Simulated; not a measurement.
# How long does CCSD(T) take for Hf2N4H12O4?

Hf2N4H12O4 has 22 atoms, and is taken here as neutral and with spin multiplicity 1. A run at the CCSD(T)/def2-TZVP level (392 basis functions) finished in 32 s, on one NVIDIA H100 GPU and 4 threads of an AMD EPYC 7R13 (Zen 3). Every run below took under a minute.

Neighbour distances include: Hf–Hf 3.22 Å, Hf–O 1.94 to 2.46 Å, Hf–N 2.06 to 2.37 Å, O–H 0.95 to 0.97 Å. Single points, run with an electronic-structure code. Settings: core potential. Hardware for each run: one NVIDIA H100 GPU and 4 threads of an AMD EPYC 7R13 (Zen 3).

| Method | Basis | Energy (hartree) | Dipole (D) | Wall time | Notes |
| --- | --- | --- | --- | --- | --- |
| LDA | def2-TZVPP | −619.70943 | 1.21 | 3.8 s | also forces |
| PBE-D4 | def2-TZVPP | −623.37330 | 1.23 | 5.3 s | also forces |
| B97M-V | def2-TZVPP | −623.79776 | 1.29 | 7.4 s | also forces |
| r²SCAN-D4 | def2-TZVPP | −623.70022 | 1.29 | 4.3 s | also forces |
| B3LYP-D4 | def2-TZVPP | −623.97843 | 1.33 | 4.7 s | also forces |
| PBE0-D4 | def2-TZVPP | −623.31254 | 1.36 | 6.9 s | also forces |
| ωB97M-V | def2-TZVPP | −623.58291 | 1.35 | 6.7 s | also forces |
| PBE-QIDH | def2-TZVPP | −623.08694 | – | 5.1 s |  |
| MP2 | def2-TZVPP | −622.45968 | – | 4.5 s |  |
| CCSD(T) | def2-TZVP (392 functions) | −622.44582 | – | 32 s |  |

No ratio to PBE-D4/def2-TZVPP is drawn for the higher levels, because of different settings or a GPU on a shared host.

Each time is the wall time of a single run on a host shared with other jobs, which makes it rough. Other jobs may have used the GPU too. The program was a development build of December 2026, and later builds may differ in speed. Unless noted, its times include a search for a lower state from other starts. The results hold for the settings shown, and need not be converged.
